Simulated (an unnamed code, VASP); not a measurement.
# How long does r²SCAN take for Rb3InBr6?

The system is a periodic cell of composition Rb3InBr6. A relaxation of cell and atoms at the r²SCAN+rVV10 level (10 atoms, 6×4×2 k mesh) finished in 6.8 min in the unnamed code, on 4 threads of an Arm Neoverse V1.

Starting cell: 10 atoms, space group P-1, edges of 4.268, 8.952 and 10.103 Å, angles of 79.4°, 95.1° and 106.4°, 36.36 Å³ per atom. Relaxation of cell and atoms, computed with the unnamed code. Settings: plane waves to 500 eV with PAW; a 6×4×2 k mesh; no spin polarisation. r²SCAN+rVV10 took 6.8 min on 4 threads of an Arm Neoverse V1. Result: relaxed volume 35.57 Å³/atom, gap 1.68 eV.

The cell is the same as at the start above. Single point with forces and stress, run with VASP 6.6.1. Settings: plane waves to 500 eV with PAW (Br, In_d, Rb_sv); a 4×4×2 k mesh; no spin polarisation; PBEsol. Result: gap 1.36 eV, pressure 0.0 GPa, largest force 0.006 eV/Å.

The r²SCAN+rVV10 run was launched with `dft run input.yaml --threads 4 --pin off --max-ram 4608MiB --backend cpu --events-out ev --progress --plain --runs-dir out`.

Each time is the wall time of a single run on a shared host, where other jobs can slow it. The unnamed code was a development build of December 2026, and later builds may differ in speed. Gaps are read on the k mesh, which can miss the band edges. The results hold for the settings shown, and need not be converged.
